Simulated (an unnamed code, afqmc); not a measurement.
# What PBE and CCSDT(Q) cost for Ga2N

Ga2N has 3 atoms, and is taken here as neutral and with spin multiplicity 4, which need not be its ground state. A run at the CCSDT(Q)/STO-3G level (41 basis functions) needed 3.0 s in the unnamed code, on 1 thread of an Intel Xeon Platinum 8488C (Sapphire Rapids).

Neighbour distances: Ga–N 1.90 to 1.92 Å. The geometry need not be a minimum. Single points, computed with the unnamed code.

| Method | Basis | Energy (hartree) | Correlation energy (hartree) | Wall time | Hardware | Notes |
| --- | --- | --- | --- | --- | --- | --- |
| PBE | cc-pVDZ (68 functions) | −3903.62036 | – | 14 s | 1 thread, Intel Xeon Platinum 8488C (Sapphire Rapids) | unrestricted |
| r²SCAN | cc-pVDZ (68 functions) | −3904.20185 | – | 74 s | 1 thread, Intel Xeon Platinum 8259CL (Cascade Lake) | unrestricted |
| HF | cc-pVDZ (68 functions) | −3900.78796 | – | 23 s | 1 thread, Intel Xeon Platinum 8488C (Sapphire Rapids) | unrestricted |
| B3LYP | cc-pVDZ (68 functions) | −3904.35927 | – | 18 s | 1 thread, Intel Xeon Platinum 8488C (Sapphire Rapids) | unrestricted |
| BHLYP | cc-pVDZ (68 functions) | −3904.17427 | – | 20 s | 1 thread, Intel Xeon Platinum 8488C (Sapphire Rapids) | unrestricted |
| HSE06 | cc-pVDZ (68 functions) | −3903.68216 | – | 32 s | 1 thread, Intel Xeon Platinum 8488C (Sapphire Rapids) | unrestricted |
| B2PLYP | cc-pVDZ (68 functions) | −3903.37106 | – | 38 s | 1 thread, Intel Xeon Platinum 8488C (Sapphire Rapids) | 29 frozen orbitals; unrestricted |
| MP2 | cc-pVDZ (68 functions) | −3900.98700 | −0.19904 | 32 s | 1 thread, Intel Xeon Platinum 8488C (Sapphire Rapids) | 29 frozen orbitals; unrestricted |
| RPA@PBE | cc-pVDZ (68 functions) | −3901.11948 | −0.41494 | 18 s | 1 thread, Intel Xeon Platinum 8488C (Sapphire Rapids) | 29 frozen orbitals; unrestricted |
| CCSD | cc-pVDZ (68 functions) | −3901.01549 | −0.23488 | 84 s | 1 thread, Intel Xeon Platinum 8488C (Sapphire Rapids) | 29 frozen orbitals; restricted open-shell; also forces |
| CCSDT(Q) | STO-3G (41 functions) | −3855.63408 | −0.10661 | 3.0 s | 1 thread, Intel Xeon Platinum 8488C (Sapphire Rapids) | 29 frozen orbitals; restricted open-shell; no search from other starts |

No ratio to PBE/cc-pVDZ is drawn for the higher levels, because of different hardware or settings or searches for a lower state. The T1 diagnostic reaches 0.048, so coupled cluster is less dependable here than usual.

Another geometry was used too. Neighbour distances: Ga–Ga 2.23 Å, Ga–N 1.90 to 1.92 Å. The geometry need not be a minimum. Single point, run with afqmc (an in-house AFQMC program). Settings: cc-pVDZ (68 functions); unrestricted; 11 correlated electrons; integrals made beforehand. AFQMC/HF (phaseless, with the HF trial state; statistical error 2.46 millihartree) result: energy −3901.02697 hartree.

The CCSDT(Q)/STO-3G run was launched with `dft run in.yaml --threads 1 --pin off --events-out ev --progress --plain --max-ram 2393MiB`.

Times are wall-clock times, each measured once on a host shared with other jobs, which makes it rough. The unnamed code was a development build of December 2026, and later builds may differ in speed. Unless noted, its times include a search for a lower state from other starts. Results belong to these settings; their convergence is not shown here.
